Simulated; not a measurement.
# ZrH: results and run times by method

The system is a crystal of composition ZrH. A relaxation of cell and atoms at the r²SCAN level (4 atoms, 6×6×2 k mesh) needed 55 s, on 1 thread of an Arm Neoverse V1. Every run below took under a minute.

Starting cell: 4 atoms, space group P6_3/mmc, edges of 3.007, 3.007 and 8.001 Å, angles of 90°, 90° and 120°, 15.67 Å³ per atom. Relaxations of cell and atoms, run with an electronic-structure code. Settings: a 6×6×2 k mesh; no spin polarisation. Hardware for each run: 1 thread of an Arm Neoverse V1.
- PBE (plane waves to 420 eV with PAW): 24 s; relaxed volume 12.91 Å³/atom, no gap
- r²SCAN (plane waves to 500 eV with PAW): 55 s; relaxed volume 12.85 Å³/atom, no gap

No ratio is drawn from the two times, since the runs differ in settings.

The r²SCAN run was launched with `dft run input.yaml --threads 1 --pin off --max-ram 3072MiB --backend cpu --events-out ev --progress --plain --runs-dir out`.

Each time is the wall time of a single run on a shared host, where other jobs can slow it. The times of the program are those of a development build of December 2026. Results belong to these settings; their convergence is not shown here.
